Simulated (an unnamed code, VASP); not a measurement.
# How long does HSE06 take for As?

The system is a crystal of composition As. A run at the HSE06 level (2 atoms, 5×5×5 k mesh) needed 11 min in VASP, with 1 MPI rank on an Intel Xeon 6975P-C (Granite Rapids).

Starting cell: 4 atoms, space group P6_3/mmc, edges of 2.958, 2.958 and 9.661 Å, angles of 90°, 90° and 120°, 18.30 Å³ per atom. Relaxations of cell and atoms, computed with the unnamed code. Settings: a 12×12×4 k mesh; no spin polarisation.

| Method | Basis | Relaxed volume (Å³/atom) | Gap (eV) | Notes |
| --- | --- | --- | --- | --- |
| BLYP | PAW (another set), 420 eV | 21.67 | none | also fields on a grid |
| PBEsol | PAW (another set), 420 eV | 18.42 | none | also fields on a grid |
| r²SCAN | PAW (another set), 500 eV | 19.07 | none |  |

No ratio to BLYP is drawn for r²SCAN, since the runs differ in hardware and settings.

Another cell: 2 atoms, space group Fd-3m, edges of 4.325 Å, angles of 60°, 28.60 Å³ per atom. Single points, run with VASP 6.6.1. Settings: plane waves to 520 eV with PAW (As); a 5×5×5 k mesh; no spin polarisation. Each one ran with 1 MPI rank on an Intel Xeon 6975P-C (Granite Rapids).

| Method | Gap (eV) | Pressure (GPa) | Wall time |
| --- | --- | --- | --- |
| PBE | none | −0.3 | 4.1 s |
| HSE06 | none | −2.2 | 11 min |

No cost ratio is given, because of possibly different loads on the hosts. The time of HSE06 includes a first step with PBE, which took 4.5 s. A busy host probably lengthened the runs of PBE and HSE06.

Each step of the HSE06 run was launched with `mpirun -np 1 vasp_std > vasp.out`.

Each time is the wall time of a single run on a shared host, where other jobs can slow it. Results belong to these settings; their convergence is not shown here.
